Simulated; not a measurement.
# What HF and r²SCAN cost for AlSbNH5O

AlSbNH5O has 9 atoms, and is taken here as neutral and with spin multiplicity 1. A run at the r²SCAN-D4/def2-SVP level (97 basis functions) needed 2.2 s, on 2 threads of an Intel Xeon Platinum 8259CL (Cascade Lake). Every run below took under ten seconds.

Neighbour distances include: Al–Sb 2.82 Å, Sb–N 1.93 Å, Al–O 1.65 Å, Al–H 1.56 to 1.57 Å. Single points, computed with an electronic-structure code. Hardware for each run: 2 threads of an Intel Xeon Platinum 8259CL (Cascade Lake).

| Method | Basis | Energy (hartree) | HOMO–LUMO gap (eV) | Wall time | Notes |
| --- | --- | --- | --- | --- | --- |
| r²SCAN-D4 | def2-SVP (97 functions) | −615.47873 | 0.82 | 2.2 s | no search from other starts; core potential |
| HF | STO-3G (51 functions) | −6620.81176 | – | 0.71 s |  |

No cost ratio is given, since the runs differ in settings.

The r²SCAN-D4/def2-SVP run was launched with `dft run input.yaml --threads 2 --pin off --max-ram 4350MiB --events-out events.jsonl --progress --plain --runs-dir runs`.

Each time is the wall time of a single run on a shared host, where other jobs can slow it. The program was a development build of December 2026, and later builds may differ in speed. Unless noted, its times include a search for a lower state from other starts. The results hold for the settings shown, and need not be converged.
